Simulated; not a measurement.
# What r²SCAN and CCSD(T) cost for C3H8Ge

C3H8Ge (SMILES C[CH][GeH+][CH3]) has 12 atoms, and is taken here with a charge of +1 and with spin multiplicity 2. A run at the CCSD(T)/def2-SVP level (114 basis functions) took 57 s, on 2 threads of an Arm Neoverse V1.

Neighbour distances: Ge–C 1.89 to 1.93 Å, C–C 1.48 Å, Ge–H 1.54 Å, C–H 1.09 to 1.10 Å. Single points, run with an electronic-structure code. Settings: unrestricted. Hardware for each run: 2 threads of an Arm Neoverse V1.

| Method | Basis | Energy (hartree) | Correlation energy (hartree) | Wall time | Notes |
| --- | --- | --- | --- | --- | --- |
| PBE0 | def2-TZVPD (237 functions) | −2195.44236 | – | 14 s | also forces |
| MP2 | def2-TZVPP (253 functions) | −2194.11138 | −0.72570 | 12 s | 12 frozen orbitals |
| CCSD(T) | def2-SVP (114 functions) | −2193.67232 | −0.68250 | 57 s | 12 frozen orbitals |

No ratio to PBE0/def2-TZVPD is drawn for MP2/def2-TZVPP or CCSD(T)/def2-SVP, since the runs differ in settings.

Another geometry was used too. Neighbour distances: Ge–C 1.91 to 1.96 Å, C–C 1.46 Å, Ge–H 1.52 Å, C–H 1.08 to 1.10 Å. Single point, run with an electronic-structure code. Settings: def2-SVP (114 functions); unrestricted; no search from other starts. r²SCAN-D4 took 3.9 s on 2 threads of an Arm Neoverse V1. Result: energy −2195.37821 hartree.

The CCSD(T)/def2-SVP run was launched with `dft run input.yaml --threads 2 --pin off --max-ram 4350MiB --events-out events.jsonl --progress --plain --runs-dir runs`.

Each time is the wall time of a single run on a host shared with other jobs, which makes it rough. The program was a development build of December 2026, and later builds may differ in speed. Unless noted, its times include a search for a lower state from other starts. Results belong to these settings; their convergence is not shown here.
